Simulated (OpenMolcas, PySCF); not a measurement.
# C2H3O at 8 levels of theory: results, times and hardware

C2H3O (SMILES [CH]1CO1) has 6 atoms, and is taken here as neutral and with spin multiplicity 2. A run at the CCSD(T)/def-SVP level (57 basis functions) needed 8.7 s in OpenMolcas, on 1 thread of an Arm Neoverse V2.

Neighbour distances: C–O 1.35 to 1.43 Å, C–C 1.45 Å, C–H 1.07 to 1.09 Å. Single points, run with OpenMolcas 26.06. Each one ran with 1 thread of an Arm Neoverse V2.

| Method | Basis | Energy (hartree) | Dipole (D) | Wall time | Notes |
| --- | --- | --- | --- | --- | --- |
| BP86 | 6-31G* (48 functions) | −153.10931 | 1.48 | 16 s | unrestricted; also forces |
| HF | def2-SVP (57 functions) | −152.11157 | 2.09 | 3.3 s | unrestricted; also forces |
| B3LYP | 6-31G* (48 functions) | −153.10886 | 1.59 | 17 s | unrestricted; also forces |
| PBE0 | def2-SVP (57 functions) | −152.82681 | 1.63 | 19 s | unrestricted; also forces |
| CCSD(T) | def-SVP (57 functions) | −152.58178 | – | 8.7 s | 3 frozen orbitals; restricted open-shell |

With matching settings and hardware, B3LYP/6-31G* took about 1.1 times as long as BP86/6-31G*. No ratio to BP86/6-31G* is drawn for PBE0/def2-SVP or CCSD(T)/def-SVP, since the runs differ in settings.

Another geometry was used too. Neighbour distances: C–O 1.35 to 1.44 Å, C–C 1.45 Å, C–H 1.10 Å. Single points, run with PySCF 2.14.0 (with in-house routines). Settings: def2-TZVP (111 functions); unrestricted; density fitting. Each one ran with 1 thread of an Arm Neoverse V1.

| Method | Energy (hartree) | Dipole (D) |
| --- | --- | --- |
| PBE-D3(BJ) | −153.00087 | 1.49 |
| r²SCAN-D3(BJ) | −153.09572 | 1.56 |
| HF | −152.29107 | 1.95 |
| HSE06 | −153.01671 | 1.62 |

No ratio to PBE-D3(BJ) is drawn for r²SCAN-D3(BJ) or HSE06, because of different settings or possibly different loads on the hosts.

The CCSD(T)/def-SVP run was launched with `pymolcas test.inp > test.log`.

Each time is the wall time of a single run on a host shared with other jobs, which makes it rough. Results belong to these settings; their convergence is not shown here.
